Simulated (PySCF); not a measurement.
# C3H8GaO: results and run times by method

C3H8GaO (SMILES C=[CH][GaH2-][O]C) has 13 atoms, and is taken here with a charge of −1 and with spin multiplicity 1. A TDDFT calculation at the PBE0/def2-SVPD level (185 basis functions) finished in 19 s in PySCF, on 1 thread of an Arm Neoverse V2. Every run below took under a minute.

Neighbour distances include: Ga–O 1.76 Å, Ga–C 2.04 Å, C–O 1.38 Å, C–C 1.33 Å. TDDFT calculations with polarisability, run with PySCF 2.14.0 (with in-house routines). Settings: density fitting. Each one ran with 1 thread of an Arm Neoverse V2.
- PBE (aug-cc-pVDZ, 200 functions; 3 singlets and 5 triplets): 27 s; lowest singlet excitation 2.82 eV, HOMO–LUMO gap 2.85 eV
- PBE0 (def2-SVPD, 185 functions; 6 singlets and 2 triplets): 19 s; lowest singlet excitation 4.63 eV, HOMO–LUMO gap 5.58 eV

No cost ratio is given, since the runs differ in settings.

Times are wall-clock times, each measured once on a host shared with other jobs, which makes it rough. The results hold for the settings shown, and need not be converged.
